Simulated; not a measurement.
# C5H8BClSi: results and run times by method

C5H8BClSi (SMILES CC1(BCl)C23CC12[SiH2]3) has 16 atoms, and is taken here as neutral and with spin multiplicity 1. A run at the r²SCAN-D4/def2-SVP level (160 basis functions) needed 2.8 s, on 4 threads of an Arm Neoverse V1. Every run below took under ten seconds.

Neighbour distances include: B–Cl 1.70 Å, Si–C 1.89 to 1.90 Å, C–C 1.51 to 1.65 Å, B–C 1.57 Å. Single points, run with an electronic-structure code. Each run used 4 threads of an Arm Neoverse V1.

| Method | Basis | Energy (hartree) | Wall time | Notes |
| --- | --- | --- | --- | --- |
| r²SCAN-D4 | def2-SVP (160 functions) | −969.19995 | 2.8 s | no search from other starts |
| HF | STO-3G (56 functions) | −956.09961 | 0.26 s |  |

No ratio is drawn from the two times, since the runs differ in settings.

The r²SCAN-D4/def2-SVP run was launched with `dft run input.yaml --threads 4 --pin off --max-ram 7830MiB --events-out events.jsonl --progress --plain --runs-dir runs`.

Times are wall-clock times, each measured once on a shared host, where other jobs can slow it. The times of the program are those of a development build of December 2026. Unless noted, its times include a search for a lower state from other starts. The results hold for the settings shown, and need not be converged.
